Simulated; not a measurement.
# The cost of calculations on Sn3O3F6

Sn3O3F6 has 12 atoms, and is taken here with a charge of −1 and with spin multiplicity 2. A run at the PBE0-D4/def2-SVP level (204 basis functions) needed 19 s, on 4 threads of an Arm Neoverse V1. Every run below took under a minute.

Neighbour distances: Sn–Sn 3.47 Å, Sn–F 1.93 to 1.94 Å, Sn–O 1.99 Å. Single points, run with an electronic-structure code. Settings: def2-SVP (204 functions); unrestricted; no search from other starts; core potential. Each run used 4 threads of an Arm Neoverse V1.

| Method | Energy (hartree) | Wall time | Notes |
| --- | --- | --- | --- |
| BLYP-D4 | −1467.12879 | 9.0 s | started from an earlier run |
| PBE-D4 | −1466.54869 | 9.0 s | started from an earlier run |
| PBE0-D4 | −1466.52837 | 19 s |  |

No ratio to PBE-D4 is drawn for PBE0-D4, since the runs differ in settings.

The PBE0-D4 run was launched with `dft run in.yaml --threads 4 --pin off --events-out ev --progress --plain --max-ram 6963MiB`.

Times are wall-clock times, each measured once on a shared host, where other jobs can slow it. The times of the program are those of a development build of December 2026. Results belong to these settings; their convergence is not shown here.
